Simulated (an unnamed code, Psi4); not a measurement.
How long does MP3 take for C2H3Cl3?

C2H3Cl3 has 8 atoms, and is taken here with a charge of +1 and with spin multiplicity 2. A run at the MP3/def2-SVP level (97 basis functions) took 27 s in Psi4, on 1 thread of an AMD EPYC 7R43 (Zen 3).

Neighbour distances: C–Cl 1.76 to 1.78 Å, C–C 1.51 Å, C–H 1.09 Å. Single points, computed with the unnamed code. Settings: def2-SVP (97 functions); unrestricted. Hardware for each run: 1 thread of an Arm Neoverse V2.

Method   Energy (hartree)  Correlation energy (hartree)  Notes
PBE      −1457.07851       –
revPBE   −1457.47009       –
r²SCAN   −1457.60197       –
HF       −1455.08186       –
B3LYP    −1457.76958       –
HSE06    −1457.15422       –
PBE0     −1457.18057       –
B2PLYP   −1457.18871       –                             17 frozen orbitals
MP2      −1455.74095       −0.65910                      17 frozen orbitals
RPA@PBE  −1456.16385       −1.15204                      17 frozen orbitals

No ratio to PBE is drawn for the higher levels, because of searches for a lower state.

The geometry is the same as above. Single points, computed with Psi4 1.11. Settings: def2-SVP (97 functions); unrestricted.

Method  Energy (hartree)  Correlation energy (hartree)  Wall time  Hardware                                               Notes
PBE     −1457.07851       –                             52 s       1 thread, Intel Xeon Platinum 8488C (Sapphire Rapids)  also forces
r²SCAN  −1457.60179       –                             88 s       1 thread, Intel Xeon Platinum 8488C (Sapphire Rapids)
HF      −1455.05011       –                             8.1 s      1 thread, Intel Xeon 6975P-C (Granite Rapids)          also forces
HSE06   −1457.24309       –                             2.4 min    1 thread, Intel Xeon Platinum 8375C (Ice Lake)
B2PLYP  −1457.18870       –                             71 s       1 thread, Intel Xeon Platinum 8375C (Ice Lake)         17 frozen orbitals; density fitting for correlation
MP2     −1455.74875       −0.69864                      8.4 s      1 thread, Intel Xeon 6975P-C (Granite Rapids)          17 frozen orbitals
MP3     −1455.79239       −0.74228                      27 s       1 thread, AMD EPYC 7R43 (Zen 3)                        17 frozen orbitals

No ratio to PBE is drawn for the higher levels, since the runs differ in hardware or settings.

The MP3 run was launched with:
    psi4 input.in input.out -n 1

Each time is the wall time of a single run on a host shared with other jobs, which makes it rough. Results belong to these settings; their convergence is not shown here.
